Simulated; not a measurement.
# GaNHOClF at 2 levels of theory: results, times and hardware

GaNHOClF (SMILES [OH+]=[N][Ga]([F])[Cl]) has 6 atoms, and is taken here with a charge of +1 and with spin multiplicity 1. A run at the r²SCAN-D4/def2-SVP level (97 basis functions) took 2.1 s, on 1 thread of an Intel Xeon at 2.7 GHz. Every run below took under ten seconds.

Neighbour distances include: Ga–Cl 2.07 Å, Ga–F 1.86 Å, Ga–N 2.04 Å, N–O 1.21 Å. Single points, computed with an electronic-structure code. Hardware for each run: 1 thread of an Intel Xeon at 2.7 GHz.
- r²SCAN-D4 (def2-SVP, 97 functions; no search from other starts): 2.1 s; energy −2614.40038 hartree, HOMO–LUMO gap 2.00 eV
- HF (STO-3G, 43 functions): 0.49 s; energy −2581.37892 hartree

No cost ratio is given, since the runs differ in settings.

The r²SCAN-D4/def2-SVP run was launched with `dft run input.yaml --threads 1 --pin off --max-ram 2610MiB --events-out events.jsonl --progress --plain --runs-dir runs`.

Each time is the wall time of a single run on a shared host, where other jobs can slow it. The times of the program are those of a development build of December 2026. Unless noted, its times include a search for a lower state from other starts. The results hold for the settings shown, and need not be converged.
